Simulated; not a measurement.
# Si72N95S: results and run times by method

The system is a supercell of composition Si72N95S. A run at the HSE06 level (168 atoms, 1×1×1 k mesh) finished in 14 min, on 8 threads of an Intel Xeon Platinum 8488C (Sapphire Rapids), building on an earlier run.

Cell: 168 atoms, edges of 13.273, 13.273 and 11.705 Å, angles of 90°, 90° and 120°, 10.63 Å³ per atom. Single points with forces, run with an electronic-structure code. Settings: spin-polarised; total moment held. Hardware for each run: 8 threads of an Intel Xeon Platinum 8488C (Sapphire Rapids).

| Method | Basis | k mesh | Gap (eV) | Largest force (eV/Å) | Net moment (μB) | Wall time | Notes |
| --- | --- | --- | --- | --- | --- | --- | --- |
| PBE | PAW (an earlier set), 420 eV | 2×2×2 shifted | 0.64 | 0.165 | 1.00 | 6.4 min | started from an earlier run; also populations, field gradients and analysis of states |
| r²SCAN | PAW (an earlier set), 500 eV | 1×1×1 | 0.89 | 0.254 | 1.00 | 1.7 min |  |
| HSE06 | PAW (an earlier set), 420 eV | 1×1×1 | 1.22 | 0.256 | 1.00 | 14 min | started from an earlier run; also populations, field gradients and analysis of states |

No ratio to PBE is drawn for r²SCAN or HSE06, since the runs differ in settings.

The HSE06 run was launched with `dft run input.yaml --threads 8 --pin off --max-ram 19783MiB --backend cpu --events-out ev --progress --plain --runs-dir out`.

Each time is the wall time of a single run on a host shared with other jobs, which makes it rough. The times of the program are those of a development build of December 2026. With spin, its times can include a search for a lower state. Gaps lie between the cell's highest filled and lowest empty level on the k mesh. The results hold for the settings shown, and need not be converged.
